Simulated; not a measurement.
CB6 at 8 levels of theory: results, times and hardware

CB6 has 7 atoms, and is taken here as neutral and with spin multiplicity 3, which need not be its ground state. A run at the CCSD(T)/def2-TZVPP level (217 basis functions) took 4.4 min, on 4 threads of an AMD EPYC 9R45 (Zen 5), building on an earlier run. Every run below took under five minutes.

Neighbour distances: B–C 1.41 to 1.47 Å, B–B 1.54 to 1.86 Å. Single points, computed with an electronic-structure code. Settings: unrestricted; no search from other starts. Hardware for each run: 4 threads of an AMD EPYC 9R45 (Zen 5).

Method     Basis                       Energy (hartree)  Correlation energy (hartree)  Wall time  Notes
PBE-D4     def2-TZVP (217 functions)   −186.69332        –                             1.2 s      started from an earlier run
B97M-V     def2-TZVP (217 functions)   −187.05844        –                             3.2 s      started from an earlier run
r²SCAN-D4  def2-TZVP (217 functions)   −186.85493        –                             2.2 s      started from an earlier run
HF         STO-3G (35 functions)       −183.21912        –                             0.10 s
PBE0-D4    def2-TZVP (217 functions)   −186.70922        –                             1.9 s      started from an earlier run
PBE-QIDH   def2-TZVP (217 functions)   −186.64597        –                             2.7 s      7 frozen orbitals; started from an earlier run
MP2        def2-TZVP (217 functions)   −186.35665        −0.64600                      1.7 s      7 frozen orbitals; started from an earlier run
CCSD(T)    def2-TZVPP (217 functions)  −186.44485        −0.73421                      4.4 min    7 frozen orbitals; started from an earlier run

No ratio to PBE-D4/def2-TZVP is drawn for the higher levels, because of different settings or a start from an earlier run. ⟨S²⟩ of the unrestricted determinant reaches 2.51, against 2.00 for a pure spin state. The T1 diagnostic reaches 0.048, so coupled cluster is less dependable here than usual.

The CCSD(T)/def2-TZVPP run was launched with:
    dft run in.yaml --threads 4 --pin off --events-out ev --progress --plain --max-ram 4787MiB

Times are wall-clock times, each measured once on a host shared with other jobs, which makes it rough. The program was a development build of December 2026, and later builds may differ in speed. Results belong to these settings; their convergence is not shown here.
